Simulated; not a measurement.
# How long does CCSD(T) take for CH2SSiSn?

CH2SSiSn (SMILES [SiH]1=[Sn]2[S][CH]12) has 6 atoms, and is taken here as neutral and with spin multiplicity 1. A run at the CCSD(T)/def2-SVP level (86 basis functions) took 15 s, on 1 thread of an Intel Xeon at 2.5 GHz (Skylake/Cascade Lake).

Neighbour distances include: Sn–S 2.48 Å, Sn–Si 2.63 Å, Sn–C 2.57 Å, C–S 1.75 Å. Single points, computed with an electronic-structure code. Settings: core potential. Each one ran with 1 thread of an Intel Xeon at 2.5 GHz (Skylake/Cascade Lake).
- MP2 (def2-TZVPP, 193 functions; 15 frozen orbitals): 25 s; energy −939.61063 hartree, correlation energy −0.76679 hartree
- CCSD(T) (def2-SVP, 86 functions; 15 frozen orbitals): 15 s; energy −939.06474 hartree, correlation energy −0.51391 hartree

No cost ratio is given, since the runs differ in settings.

Another geometry was used too. Neighbour distances include: Sn–S 2.42 Å, Sn–Si 2.58 Å, Sn–C 2.53 Å, C–S 1.77 Å. Single point, computed with an electronic-structure code. Settings: def2-SVP (86 functions); no search from other starts; core potential. r²SCAN-D4 took 5.1 s on 1 thread of an Intel Xeon at 2.5 GHz (Skylake/Cascade Lake). Result: energy −941.03266 hartree.

The CCSD(T)/def2-SVP run was launched with `dft run input.yaml --threads 1 --pin off --max-ram 2610MiB --events-out events.jsonl --progress --plain --runs-dir runs`.

Each time is the wall time of a single run on a shared host, where other jobs can slow it. The program was a development build of December 2026, and later builds may differ in speed. Unless noted, its times include a search for a lower state from other starts. Results belong to these settings; their convergence is not shown here.
